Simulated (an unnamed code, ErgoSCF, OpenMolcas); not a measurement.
# Timings for PH3Te: PBE, CCSD(T) and more

PH3Te (SMILES P[TeH]) has 5 atoms, and is taken here as neutral and with spin multiplicity 1. A run at the CCSD(T)/def2-TZVPP level (134 basis functions) finished in 15 s in the unnamed code, on 2 threads of an Arm Neoverse V1.

Neighbour distances: P–Te 2.47 Å, Te–H 1.66 Å, P–H 1.42 Å. Single points, run with the unnamed code. Settings: core potential. Each one ran with 2 threads of an Arm Neoverse V1.

| Method | Basis | Energy (hartree) | Correlation energy (hartree) | HOMO–LUMO gap (eV) | Dipole (D) | Wall time | Notes |
| --- | --- | --- | --- | --- | --- | --- | --- |
| LDA | def2-TZVPP (134 functions) | −609.51367 | – | 3.36 | – | 0.70 s |  |
| BLYP-D4 | def2-TZVPP (134 functions) | −611.14158 | – | 3.36 | – | 1.2 s |  |
| B97M-V | def2-TZVPP (134 functions) | −611.09365 | – | 3.89 | – | 6.0 s |  |
| r²SCAN-D4 | def2-TZVPP (134 functions) | −611.26885 | – | 3.85 | 0.53 | 3.1 s | also forces |
| BHLYP-D4 | def2-TZVPP (134 functions) | −611.13463 | – | 6.98 | – | 1.6 s |  |
| HSE06-D4 | def2-TZVPP (134 functions) | −611.06521 | – | 4.49 | – | 1.7 s |  |
| PBE0-D4 | def2-TZVPP (134 functions) | −611.07438 | – | 5.25 | – | 1.4 s |  |
| B2PLYP | def2-TZVPP (134 functions) | −610.88604 | – | – | – | 2.7 s | 9 frozen orbitals |
| MP2 | def2-QZVPP (242 functions) | −610.31119 | −0.79978 | – | – | 5.5 s | 9 frozen orbitals |
| RPA@PBE | def2-TZVPP (134 functions) | −610.37609 | −0.90657 | – | – | 2.5 s | 9 frozen orbitals |
| CCSD(T) | def2-TZVPP (134 functions) | −610.14862 | −0.64925 | – | – | 15 s | 9 frozen orbitals |

At the same numerical settings on the same kind of machine, B2PLYP/def2-TZVPP took about 2.2 times as long as BLYP-D4/def2-TZVPP, RPA@PBE/def2-TZVPP about 2.0 times and CCSD(T)/def2-TZVPP about 12 times. No ratio to BLYP-D4/def2-TZVPP is drawn for r²SCAN-D4/def2-TZVPP or MP2/def2-QZVPP, since the runs differ in settings.

Another geometry was used too. Neighbour distances: P–Te 2.43 Å, Te–H 1.64 Å, P–H 1.39 Å. Single points, computed with OpenMolcas 26.06. Hardware for each run: 1 thread of an Arm Neoverse V2.

| Method | Basis | Energy (hartree) | Correlation energy (hartree) | HOMO–LUMO gap (eV) | Dipole (D) | Notes |
| --- | --- | --- | --- | --- | --- | --- |
| PBE | def2-TZVP (105 functions) | −611.01843 | – | 3.53 | 0.53 | core potential; also forces |
| TPSS | 3-21G (50 functions) | −6926.38176 | – | 3.71 | 0.73 | also forces |
| HF | def2-SVP (59 functions) | −609.36403 | – | 11.03 | 0.67 | core potential; also forces |
| PBE0 | def2-SVP (59 functions) | −610.93536 | – | 5.45 | 0.62 | core potential; also forces |
| MP2 | def2-SVP (59 functions) | −609.60922 | −0.24519 | – | – | 9 frozen orbitals; core potential |
| CCSD(T) | ANO-R1 (76 functions) | −7134.40563 | −0.58314 | – | – | 23 frozen orbitals; DKH8 |

The geometry is the same as just above. Single points, run with ErgoSCF 3.8. Settings: 3-21G (50 functions).

| Method | Energy (hartree) | Dipole (D) | Hardware |
| --- | --- | --- | --- |
| PBE | −6925.96953 | 0.73 | 1 thread, Intel Xeon at 2.5 GHz (Skylake/Cascade Lake) |
| HF | −6923.40519 | 0.66 | 1 thread, Arm Neoverse V2 |
| B3P86 | −6928.43933 | 0.72 | 1 thread, Arm Neoverse V2 |

No ratio to PBE is drawn for B3P86, since the runs differ in hardware and settings.

The CCSD(T)/def2-TZVPP run was launched with `dft run in.yaml --threads 2 --pin off --events-out ev --progress --plain --max-ram 4352MiB`.

Each time is the wall time of a single run on a shared host, where other jobs can slow it. The times of the unnamed code are those of a development build of December 2026. Unless noted, its times include a search for a lower state from other starts. The results hold for the settings shown, and need not be converged.
